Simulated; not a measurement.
RuSn: results and run times by method

The system is a crystal of composition RuSn. A run at the r²SCAN level (2 atoms, 14×14×14 k mesh) took 8.2 s, on 1 thread of an Intel Xeon at 2.7 GHz. Every run below took under a minute.

Cell: 2 atoms, space group Pm-3m, edges of 3.237 Å, angles of 90°, 16.96 Å³ per atom. Single points with forces and stress, computed with an electronic-structure code. Settings: a 14×14×14 k mesh; no spin polarisation. Each one ran with 1 thread of an Intel Xeon at 2.7 GHz.

Method  Basis        Gap (eV)  Pressure (GPa)  Wall time  Notes
PBE     PAW, 420 eV  none      0.0             19 s       also bands on a path, DOS, Bader charges, populations and fields on a grid
r²SCAN  PAW, 500 eV  none      −4.9            8.2 s

No ratio is drawn from the two times, since the runs differ in settings.

Starting cell: 2 atoms, space group Pm-3m, edges of 3.212 Å, angles of 90°, 16.57 Å³ per atom. Relaxation of cell and atoms, run with an electronic-structure code. Settings: plane waves to 500 eV with PAW; a 14×14×14 k mesh; no spin polarisation. r²SCAN took 34 s on 1 thread of an Arm Neoverse V2. Result: relaxed volume 16.50 Å³/atom, no gap.

The r²SCAN (single point) run was launched with:
    dft run input.yaml --threads 1 --pin off --max-ram 2560MiB --backend cpu --events-out ev --progress --plain --runs-dir out

Times are wall-clock times, each measured once on a shared host, where other jobs can slow it. The times of the program are those of a development build of December 2026. The results hold for the settings shown, and need not be converged.
